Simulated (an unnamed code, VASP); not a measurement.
What HSE06 cost for Ba8O8

The system is a slab of composition Ba8O8. A run at the HSE06 level (16 atoms, 4×3×1 k mesh) needed 3.1 min in the unnamed code, on 7 threads of an Arm Neoverse V2.

Cell: 16 atoms, edges of 3.882, 5.490 and 26.588 Å, angles of 90°. Single points with forces, populations and analysis of states, computed with the unnamed code. Settings: a 4×3×1 k mesh; no spin polarisation. Hardware for each run: 7 threads of an Arm Neoverse V2.

Method  Basis        Gap (eV)  Largest force (eV/Å)  Wall time
r²SCAN  PAW, 500 eV  2.04      0.316                 17 s
HSE06   PAW, 420 eV  2.48      0.164                 3.1 min

No cost ratio is given, since the runs differ in settings.

The cell is the same as above. Single points with forces and stress, run with VASP 6.6.1. Settings: no spin polarisation.

Method  Basis                   k mesh  Gap (eV)  Largest force (eV/Å)  Hardware                                 Notes
PBEsol  PAW (Ba_sv, O), 520 eV  6×4×1   1.69      0.406                 1 MPI rank, AMD EPYC (Zen 5)             also fields on a grid
r²SCAN  PAW (Ba_sv, O), 580 eV  4×3×1   2.00      0.722                 1 MPI rank, Intel Xeon (Emerald Rapids)

r²SCAN includes a first step with PBE.

Each step of the r²SCAN (VASP) run was launched with:
    mpirun -np 1 vasp_std > vasp.out

Times are wall-clock times, each measured once on a shared host, where other jobs can slow it. The times of the unnamed code are those of a development build of December 2026. Gaps lie between the cell's highest filled and lowest empty level on the k mesh. Results belong to these settings; their convergence is not shown here.
